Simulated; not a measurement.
HfW2 at 3 levels of theory: results, times and hardware

The system is a crystal of composition HfW2. A relaxation of cell and atoms at the r²SCAN level (6 atoms, 8×8×8 k mesh) took 2.3 min, on 1 thread of an Arm Neoverse V1. Every run below took under five minutes.

Starting cell: 6 atoms, space group Fd-3m, edges of 5.368 Å, angles of 60°, 18.23 Å³ per atom. Relaxations of cell and atoms, computed with an electronic-structure code. Settings: an 8×8×8 k mesh; no spin polarisation.

Method  Basis        Relaxed volume (Å³/atom)  Gap (eV)  Wall time  Hardware                                        Notes
PBE     PAW, 420 eV  18.43                     none      52 s       1 thread, Intel Xeon Platinum 8375C (Ice Lake)
PBEsol  PAW, 420 eV  17.87                     none      34 s       1 thread, Intel Xeon 6975P-C (Granite Rapids)
r²SCAN  PAW, 500 eV  18.19                     none      2.3 min    1 thread, Arm Neoverse V1                       also fields on a grid

No ratio to PBE is drawn for r²SCAN, since the runs differ in hardware and settings.

The r²SCAN run was launched with:
    dft run input.yaml --threads 1 --pin off --max-ram 2560MiB --backend cpu --events-out ev --progress --plain --runs-dir out

Each time is the wall time of a single run on a host shared with other jobs, which makes it rough. The program was a development build of December 2026, and later builds may differ in speed. Results belong to these settings; their convergence is not shown here.
